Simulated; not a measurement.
# Timings for AsSe3: PBE, MP2 and more

AsSe3 has 4 atoms, and is taken here with a charge of −1 and with spin multiplicity 3, which need not be its ground state. A run at the MP2/def2-TZVPD level (225 basis functions) needed 19 s, on 4 threads of an Arm Neoverse V1, building on an earlier run.

Neighbour distances: As–Se 2.38 to 2.40 Å. Single points, computed with an electronic-structure code. Settings: unrestricted; no search from other starts. Hardware for each run: 4 threads of an Arm Neoverse V1.

| Method | Basis | Energy (hartree) | Correlation energy (hartree) | Wall time | Notes |
| --- | --- | --- | --- | --- | --- |
| BLYP-D4 | def2-TZVPD (225 functions) | −9440.86292 | – | 8.5 s | started from an earlier run |
| PBE-D4 | def2-TZVPD (225 functions) | −9439.28038 | – | 6.5 s | started from an earlier run |
| r²SCAN-D4 | def2-TZVPD (225 functions) | −9440.63588 | – | 15 s | started from an earlier run |
| HF | 6-31G (108 functions) | −9432.38392 | – | 3.7 s |  |
| B3LYP-D4 | 6-31G (108 functions) | −9439.35161 | – | 4.1 s |  |
| HSE06-D4 | def2-TZVPD (225 functions) | −9439.56897 | – | 15 s | started from an earlier run |
| PBE0-D4 | def2-TZVPD (225 functions) | −9439.55643 | – | 16 s | started from an earlier run |
| MP2 | def2-TZVPD (225 functions) | −9434.88883 | −1.04823 | 19 s | 36 frozen orbitals; started from an earlier run |

On like hardware and at like settings, B3LYP-D4/6-31G took about 1.1 times as long as HF/6-31G. No ratio to HF/6-31G is drawn for HSE06-D4/def2-TZVPD, PBE0-D4/def2-TZVPD or MP2/def2-TZVPD, since the runs differ in settings.

The MP2/def2-TZVPD run was launched with `dft run in.yaml --threads 4 --pin off --events-out ev --progress --plain --max-ram 4787MiB`.

Each time is the wall time of a single run on a host shared with other jobs, which makes it rough. The times of the program are those of a development build of December 2026. The results hold for the settings shown, and need not be converged.
